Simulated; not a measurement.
# What PBE and HSE06 cost for Li16Nb15GeO47

The system is a supercell of composition Li16Nb15GeO47. A run at the HSE06 level (79 atoms, 1×1×1 k mesh) needed 3.3 min, on 8 threads of an Arm Neoverse V2, building on an earlier run. Every run below took under five minutes.

Cell: 79 atoms, edges of 11.101 Å, angles of 55.7°, 11.04 Å³ per atom. Single points with forces, computed with an electronic-structure code. Settings: spin-polarised; total moment held. Each run used 8 threads of an Arm Neoverse V2.
- PBE (plane waves to 420 eV with PAW (an earlier set); 2×2×2 shifted mesh; started from an earlier run; also populations, field gradients and analysis of states): 1.8 min; gap 0.62 eV, largest force 0.195 eV/Å, net moment 1.00 μB
- r²SCAN (plane waves to 500 eV with PAW (an earlier set); 1×1×1 mesh): 37 s; gap 1.14 eV, largest force 0.431 eV/Å, net moment 1.00 μB
- HSE06 (plane waves to 420 eV with PAW (an earlier set); 1×1×1 mesh; started from an earlier run; also populations, field gradients and analysis of states): 3.3 min; gap 1.78 eV, largest force 0.746 eV/Å, net moment 1.00 μB

No ratio to PBE is drawn for r²SCAN or HSE06, since the runs differ in settings.

The HSE06 run was launched with `dft run input.yaml --threads 8 --pin off --max-ram 18841MiB --backend cpu --events-out ev --progress --plain --runs-dir out`.

Each time is the wall time of a single run on a shared host, where other jobs can slow it. The times of the program are those of a development build of December 2026. With spin, its times can include a search for a lower state. Gaps lie between the cell's highest filled and lowest empty level on the k mesh. The 1×1×1 mesh is coarse, and a denser one would cost more. Results belong to these settings; their convergence is not shown here.
